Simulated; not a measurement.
# C8H16 at 11 levels of theory: results, times and hardware

C8H16 (SMILES CCC=CC(C)(C)C) has 24 atoms, and is taken here as neutral and with spin multiplicity 1. A run at the CCSD(T)/def2-TZVPP level (472 basis functions) needed 33 s, on one NVIDIA H100 GPU and 4 threads of an AMD EPYC 7R13 (Zen 3).

Neighbour distances: C–C 1.33 to 1.53 Å, C–H 1.09 to 1.10 Å. Single points, computed with an electronic-structure code. Each one ran with one NVIDIA H100 GPU and 4 threads of an AMD EPYC 7R13 (Zen 3).

| Method | Basis | Energy (hartree) | Correlation energy (hartree) | HOMO–LUMO gap (eV) | Dipole (D) | Wall time | Notes |
| --- | --- | --- | --- | --- | --- | --- | --- |
| LDA | def2-TZVPP (472 functions) | −311.59689 | – | 5.40 | – | 1.8 s |  |
| BLYP-D4 | def2-TZVPP (472 functions) | −314.43995 | – | 5.43 | – | 2.2 s |  |
| B97M-V | def2-TZVPP (472 functions) | −314.60737 | – | 5.96 | – | 2.6 s |  |
| r²SCAN-D4 | def2-TZVPP (472 functions) | −314.39564 | – | 5.89 | 0.03 | 2.4 s | also forces |
| HSE06-D4 | def2-TZVPP (472 functions) | −314.19282 | – | 6.79 | – | 2.1 s |  |
| PBE0-D4 | def2-TZVPP (472 functions) | −314.21439 | – | 7.57 | – | 1.7 s |  |
| r²SCAN0-D4 | def2-TZVPP (472 functions) | −314.37386 | – | 7.85 | – | 3.4 s |  |
| PBE-QIDH | def2-TZVPP (472 functions) | −314.15944 | – | – | – | 3.3 s | 8 frozen orbitals |
| MP2 | def2-QZVPP (936 functions) | −313.85189 | −1.47352 | – | – | 6.0 s | 8 frozen orbitals |
| RPA@PBE | def2-TZVPP (472 functions) | −314.61869 | −2.32875 | – | – | 4.2 s | 8 frozen orbitals |
| CCSD(T) | def2-TZVPP (472 functions) | −313.89410 | −1.53022 | – | – | 33 s | 8 frozen orbitals |

No ratio to LDA/def2-TZVPP is drawn for the higher levels, because of different settings or a GPU on a shared host.

The CCSD(T)/def2-TZVPP run was launched with `dft run in.yaml --threads 4 --pin off --events-out ev --progress --plain --max-ram 46080MiB --backend cuda --devices 0, --max-vram 37GiB`.

Each time is the wall time of a single run on a shared host, where other jobs can slow it. Other jobs may have used the GPU too. The program was a development build of December 2026, and later builds may differ in speed. Unless noted, its times include a search for a lower state from other starts. Results belong to these settings; their convergence is not shown here.
